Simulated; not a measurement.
# What r²SCAN and CCSD(T) cost for C2FNaSe

C2FNaSe has 5 atoms, and is taken here as neutral and with spin multiplicity 1. A run at the CCSD(T)/def2-SVP level (89 basis functions) finished in 12 s, on 1 thread of an Arm Neoverse V2. Every run below took under a minute.

Neighbour distances include: C–Se 1.73 Å, Na–F 2.25 Å, Na–C 2.26 Å, C–F 1.43 Å. Single points, run with an electronic-structure code. Each run used 1 thread of an Arm Neoverse V2.

| Method | Basis | Energy (hartree) | Correlation energy (hartree) | HOMO–LUMO gap (eV) | Dipole (D) | Wall time | Notes |
| --- | --- | --- | --- | --- | --- | --- | --- |
| PBE0 | def2-TZVPD (206 functions) | −2739.31960 | – | 2.77 | 10.54 | 15 s | also forces |
| MP2 | def2-TZVPP (173 functions) | −2737.83813 | −0.99254 | – | – | 11 s | 13 frozen orbitals |
| CCSD(T) | def2-SVP (89 functions) | −2736.98962 | −0.71234 | – | – | 12 s | 13 frozen orbitals |

No ratio to PBE0/def2-TZVPD is drawn for MP2/def2-TZVPP or CCSD(T)/def2-SVP, since the runs differ in settings.

Another geometry was used too. Neighbour distances include: C–Se 1.73 Å, Na–F 1.98 Å, Na–C 2.26 Å, C–F 1.39 Å. Single point, run with an electronic-structure code. Settings: def2-SVP (89 functions); no search from other starts. r²SCAN-D4 took 2.4 s on 1 thread of an Arm Neoverse V2. Result: energy −2739.20747 hartree.

The CCSD(T)/def2-SVP run was launched with `dft run input.yaml --threads 1 --pin off --max-ram 2610MiB --events-out events.jsonl --progress --plain --runs-dir runs`.

Each time is the wall time of a single run on a host shared with other jobs, which makes it rough. The program was a development build of December 2026, and later builds may differ in speed. Unless noted, its times include a search for a lower state from other starts. Results belong to these settings; their convergence is not shown here.
